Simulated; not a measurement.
# What PBE and r²SCAN cost for RhAl2

The system is a crystal of composition RhAl2. A relaxation of cell and atoms at the r²SCAN level (3 atoms, 5×5×5 k mesh) took 9.6 s, on 1 thread of an Arm Neoverse V1. Every run below took under a minute.

Starting cell: 3 atoms, space group Fm-3m, edges of 4.050 Å, angles of 60°, 15.65 Å³ per atom. Relaxation of cell and atoms, run with an electronic-structure code. Further output: fields on a grid. Settings: plane waves to 500 eV with PAW; a 5×5×5 k mesh; no spin polarisation. r²SCAN took 9.6 s on 1 thread of an Arm Neoverse V1. Result: relaxed volume 16.47 Å³/atom, no gap.

Starting cell: 3 atoms, space group Fm-3m, edges of 4.147 Å, angles of 60°, 16.81 Å³ per atom. Relaxation of cell and atoms, run with an electronic-structure code. Further output: fields on a grid. Settings: plane waves to 420 eV with PAW; a 14×14×14 k mesh; no spin polarisation. PBE took 18 s on 1 thread of an Arm Neoverse V1. Result: relaxed volume 16.85 Å³/atom, no gap.

The r²SCAN run was launched with `dft run input.yaml --threads 1 --pin off --max-ram 2560MiB --backend cpu --events-out ev --progress --plain --runs-dir out`.

Times are wall-clock times, each measured once on a host shared with other jobs, which makes it rough. The program was a development build of December 2026, and later builds may differ in speed. The results hold for the settings shown, and need not be converged.
